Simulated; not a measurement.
# Timings for SnSi2N2H8: r²SCAN, CCSD(T) and more

SnSi2N2H8 (SMILES N[SiH2][N]([SiH3])[SnH]) has 13 atoms, and is taken here as neutral and with spin multiplicity 1. A run at the CCSD(T)/def2-SVP level (130 basis functions) finished in 26 s, on 2 threads of an Intel Xeon Platinum 8488C (Sapphire Rapids). Every run below took under a minute.

Neighbour distances include: Sn–N 2.08 Å, Si–N 1.72 to 1.77 Å, Sn–H 1.79 Å, Si–H 1.50 Å. Single points, run with an electronic-structure code. Settings: core potential. Each one ran with 2 threads of an Intel Xeon Platinum 8488C (Sapphire Rapids).
- MP2 (def2-TZVPP, 308 functions; 16 frozen orbitals): 12 s; energy −905.91511 hartree, correlation energy −0.99532 hartree
- CCSD(T) (def2-SVP, 130 functions; 16 frozen orbitals): 26 s; energy −905.29071 hartree, correlation energy −0.72643 hartree

No cost ratio is given, since the runs differ in settings.

Another geometry was used too. Neighbour distances include: Sn–N 2.08 Å, Si–N 1.71 to 1.75 Å, Sn–H 1.88 Å, Si–H 1.46 to 1.48 Å. Single point, run with an electronic-structure code. Settings: def2-SVP (130 functions); no search from other starts; core potential. r²SCAN-D4 took 2.2 s on 2 threads of an Intel Xeon Platinum 8488C (Sapphire Rapids). Result: energy −907.34569 hartree, HOMO–LUMO gap 2.80 eV.

The CCSD(T)/def2-SVP run was launched with `dft run input.yaml --threads 2 --pin off --max-ram 6090MiB --events-out events.jsonl --progress --plain --runs-dir runs`.

Each time is the wall time of a single run on a shared host, where other jobs can slow it. The program was a development build of December 2026, and later builds may differ in speed. Unless noted, its times include a search for a lower state from other starts. The results hold for the settings shown, and need not be converged.
